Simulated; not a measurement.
# How long does CCSD(T) take for CH4Al2S?

CH4Al2S has 8 atoms, and is taken here as neutral and with spin multiplicity 1. A run at the CCSD(T)/def2-TZVPP level (213 basis functions) finished in 48 s, on 2 threads of an Intel Xeon Platinum 8259CL (Cascade Lake).

Neighbour distances include: Al–S 2.59 to 2.69 Å, Al–Al 2.60 Å, C–S 1.82 Å, Al–C 2.03 Å. Single points, run with an electronic-structure code. Settings: def2-TZVPP (213 functions). Each run used 2 threads of an Intel Xeon Platinum 8259CL (Cascade Lake).

| Method | Energy (hartree) | Correlation energy (hartree) | HOMO–LUMO gap (eV) | Wall time | Notes |
| --- | --- | --- | --- | --- | --- |
| PBE-D4 | −923.05941 | – | – | 3.1 s |  |
| r²SCAN-D4 | −923.43737 | – | – | 5.5 s |  |
| B3LYP-D4 | −923.61970 | – | – | 4.3 s |  |
| PBE0-D4 | −923.13518 | – | 2.93 | 4.6 s |  |
| ωB97M-V | −923.46154 | – | – | 12 s |  |
| CCSD(T) | −922.10414 | −0.58130 | – | 48 s | 16 frozen orbitals |

On like hardware and at like settings, r²SCAN-D4 took about 1.8 times as long as PBE-D4, ωB97M-V about 3.8 times and CCSD(T) about 16 times.

The CCSD(T) run was launched with `dft run in.yaml --threads 2 --pin off --events-out ev --progress --plain --max-ram 4352MiB`.

Each time is the wall time of a single run on a host shared with other jobs, which makes it rough. The times of the program are those of a development build of December 2026. Unless noted, its times include a search for a lower state from other starts. The results hold for the settings shown, and need not be converged.
